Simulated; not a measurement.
# The cost of calculations on Ga2Sb

The system is a crystal of composition Ga2Sb. A relaxation of cell and atoms at the r²SCAN level (6 atoms, 10×10×10 k mesh) finished in 9.4 min, on 1 thread of an Intel Xeon Platinum 8488C (Sapphire Rapids). Every run below took under ten minutes.

Starting cell: 6 atoms, space group Imma, edges of 6.576 Å, angles of 144.3°, 123.4° and 68.7°, 22.75 Å³ per atom. Relaxation of cell and atoms, computed with an electronic-structure code. Settings: plane waves to 500 eV with PAW; a 10×10×10 k mesh; no spin polarisation. r²SCAN took 9.4 min on 1 thread of an Intel Xeon Platinum 8488C (Sapphire Rapids). Result: relaxed volume 23.34 Å³/atom, no gap.

Starting cell: 6 atoms, space group Imma, edges of 5.207 Å, angles of 136.5°, 107.1° and 88.9°, 14.80 Å³ per atom. Relaxation of cell and atoms, computed with an electronic-structure code. Settings: plane waves to 420 eV with PAW; a 6×6×6 k mesh; no spin polarisation. PBEsol took 4.4 min on 1 thread of an Arm Neoverse V1. Result: relaxed volume 21.20 Å³/atom, no gap.

The r²SCAN run was launched with `dft run input.yaml --threads 1 --pin off --max-ram 2560MiB --backend cpu --events-out ev --progress --plain --runs-dir out`.

Times are wall-clock times, each measured once on a host shared with other jobs, which makes it rough. The program was a development build of December 2026, and later builds may differ in speed. The results hold for the settings shown, and need not be converged.
